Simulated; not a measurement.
# How long does r²SCAN take for Zr3TiB4?

The system is a crystal of composition Zr3TiB4. A run at the r²SCAN level (8 atoms, 6×10×6 k mesh) finished in 54 s, on 1 thread of an Intel Xeon Platinum 8488C (Sapphire Rapids). Every run below took under five minutes.

Starting cell: 8 atoms, space group Pm, edges of 4.966, 3.206 and 6.470 Å, angles of 90°, 91.2° and 90°, 12.87 Å³ per atom. Relaxation of cell and atoms, computed with an electronic-structure code. Settings: plane waves to 420 eV with PAW; a 6×10×6 k mesh; no spin polarisation. PBE took 3.3 min on 1 thread of an Intel Xeon Platinum 8488C (Sapphire Rapids). Result: relaxed volume 12.89 Å³/atom, no gap.

Another cell: 8 atoms, space group Pm, edges of 4.958, 3.204 and 6.493 Å, angles of 90°, 91.1° and 90°, 12.89 Å³ per atom. Single point with forces and stress, run with an electronic-structure code. Settings: plane waves to 500 eV with PAW; a 6×10×6 k mesh; no spin polarisation. r²SCAN took 54 s on 1 thread of an Intel Xeon Platinum 8488C (Sapphire Rapids). Result: no gap, pressure 0.1 GPa, largest force 0.069 eV/Å.

The r²SCAN run was launched with `dft run input.yaml --threads 1 --pin off --max-ram 2560MiB --backend cpu --events-out ev --progress --plain --runs-dir out`.

Times are wall-clock times, each measured once on a host shared with other jobs, which makes it rough. The program was a development build of December 2026, and later builds may differ in speed. The results hold for the settings shown, and need not be converged.
